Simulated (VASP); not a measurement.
# The cost of calculations on LiUBO5

The system is a periodic cell of composition LiUBO5. A run at the r²SCAN level (32 atoms, 4×2×3 k mesh) took 35 min in VASP, with 4 MPI ranks on an Intel Xeon Platinum 8488C (Sapphire Rapids).

Cell: 32 atoms, space group P2_1/c, edges of 5.767, 10.574 and 6.835 Å, angles of 90°, 105° and 90°, 12.58 Å³ per atom. Single points with forces, stress and field gradients, computed with VASP 6.6.1. Settings: a 4×2×3 k mesh.

| Method | Basis | Gap (eV) | Pressure (GPa) | Largest force (eV/Å) | Wall time | Hardware | Notes |
| --- | --- | --- | --- | --- | --- | --- | --- |
| PBE+SOC | PAW (B, Li_sv, O, U), 650 eV | – | 2.6 | 0.366 | 33 min | 8 MPI ranks, Intel Xeon Platinum 8375C (Ice Lake) | noncollinear spin; also populations |
| r²SCAN | PAW (B, Li_sv, O, U), 800 eV | 2.32 | −0.7 | 0.278 | 35 min | 4 MPI ranks, Intel Xeon Platinum 8488C (Sapphire Rapids) | no spin polarisation |

No cost ratio is given, since the runs differ in hardware and settings. The time of r²SCAN includes a first step with PBE, which took 14 min.

Each step of the r²SCAN run was launched with `mpirun -np 4 vasp_std > vasp.out`.

Times are wall-clock times, each measured once on a host shared with other jobs, which makes it rough. Gaps are read on the k mesh, which can miss the band edges. Some runs may not have reached the lowest state. Results belong to these settings; their convergence is not shown here.
